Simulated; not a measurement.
# How long does PBE0 take for CH4AlNOS?

CH4AlNOS (SMILES N=C(O)[S][AlH2]) has 9 atoms, and is taken here as neutral and with spin multiplicity 1. A geometry optimisation at the PBE0-D4/6-31G* level (91 basis functions) finished in 2.2 min, on 2 threads of an Arm Neoverse V1. Every run below took under five minutes.

Neighbour distances at the start include: Al–S 2.34 Å, C–S 1.83 Å, C–O 1.39 Å, C–N 1.24 Å. Geometry optimisations, run with an electronic-structure code.

| Method | Basis | Energy (hartree) | Dipole (D) | Wall time | Hardware | Notes |
| --- | --- | --- | --- | --- | --- | --- |
| PBE-D4 | def2-SVP (98 functions) | −810.32422 | 1.78 | 25 s | 4 threads, Arm Neoverse V2 |  |
| B3LYP-D4 | 6-31G (61 functions) | −811.05404 | 2.25 | 74 s | 1 thread, Arm Neoverse V2 |  |
| PBE0-D4 | 6-31G* (91 functions) | −810.66786 | 1.70 | 2.2 min | 2 threads, Arm Neoverse V1 | unrestricted |

No ratio to PBE-D4/def2-SVP is drawn for B3LYP-D4/6-31G or PBE0-D4/6-31G*, since the runs differ in hardware and settings.

The PBE0-D4/6-31G* run was launched with `dft run input.yaml --threads 2 --pin off --max-ram 3072MiB --backend cpu --events-out ev --progress --plain --runs-dir out`.

Each time is the wall time of a single run on a host shared with other jobs, which makes it rough. The program was a development build of December 2026, and later builds may differ in speed. Unless noted, its times include a search for a lower state from other starts. Results belong to these settings; their convergence is not shown here.
